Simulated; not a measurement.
# Timings for C2H4Cl2Si: BLYP, CCSD(T) and more

C2H4Cl2Si (SMILES ClC1C[SiH]1Cl) has 9 atoms, and is taken here as neutral and with spin multiplicity 1. A run at the CCSD(T)/def2-TZVPP level (244 basis functions) finished in 96 s, on 4 threads of an Arm Neoverse V2. Every run below took under five minutes.

Neighbour distances include: Si–Cl 2.04 Å, C–Cl 1.76 Å, Si–C 1.83 to 1.84 Å, C–C 1.55 Å. Single points, run with an electronic-structure code. Each run used 4 threads of an Arm Neoverse V2.

| Method | Basis | Energy (hartree) | Correlation energy (hartree) | HOMO–LUMO gap (eV) | Dipole (D) | Wall time | Notes |
| --- | --- | --- | --- | --- | --- | --- | --- |
| BLYP-D4 | def2-TZVPP (244 functions) | −1288.55413 | – | 4.82 | – | 1.9 s |  |
| revPBE-D4 | def2-TZVPP (244 functions) | −1288.36225 | – | 4.82 | – | 1.8 s |  |
| B97M-V | def2-TZVPP (244 functions) | −1288.28077 | – | 5.39 | – | 8.5 s |  |
| r²SCAN-D4 | def2-TZVPP (244 functions) | −1288.45742 | – | 5.30 | 1.27 | 4.4 s | also forces |
| HSE06-D4 | def2-TZVPP (244 functions) | −1288.05125 | – | 6.18 | – | 3.0 s |  |
| LC-ωPBE | def2-TZVPP (244 functions) | −1288.19427 | – | 11.90 | – | 2.2 s |  |
| PBE0-D4 | def2-TZVPP (244 functions) | −1288.07832 | – | 6.96 | – | 2.9 s |  |
| PBE-QIDH | def2-TZVPP (244 functions) | −1287.80617 | – | – | – | 4.6 s | 17 frozen orbitals |
| MP2 | def2-QZVPP (444 functions) | −1287.00172 | −0.89909 | – | – | 16 s | 17 frozen orbitals |
| RPA@PBE | def2-TZVPP (244 functions) | −1287.38452 | −1.37845 | – | – | 4.3 s | 17 frozen orbitals |
| CCSD(T) | def2-TZVPP (244 functions) | −1286.98877 | −0.92422 | – | – | 96 s | 17 frozen orbitals |

With matching settings and hardware, PBE-QIDH/def2-TZVPP took about 2.5 times as long as BLYP-D4/def2-TZVPP, RPA@PBE/def2-TZVPP about 2.3 times and CCSD(T)/def2-TZVPP about 52 times. No ratio to BLYP-D4/def2-TZVPP is drawn for r²SCAN-D4/def2-TZVPP or MP2/def2-QZVPP, since the runs differ in settings.

The CCSD(T)/def2-TZVPP run was launched with `dft run in.yaml --threads 4 --pin off --events-out ev --progress --plain --max-ram 10444MiB`.

Times are wall-clock times, each measured once on a shared host, where other jobs can slow it. The program was a development build of December 2026, and later builds may differ in speed. Unless noted, its times include a search for a lower state from other starts. Results belong to these settings; their convergence is not shown here.
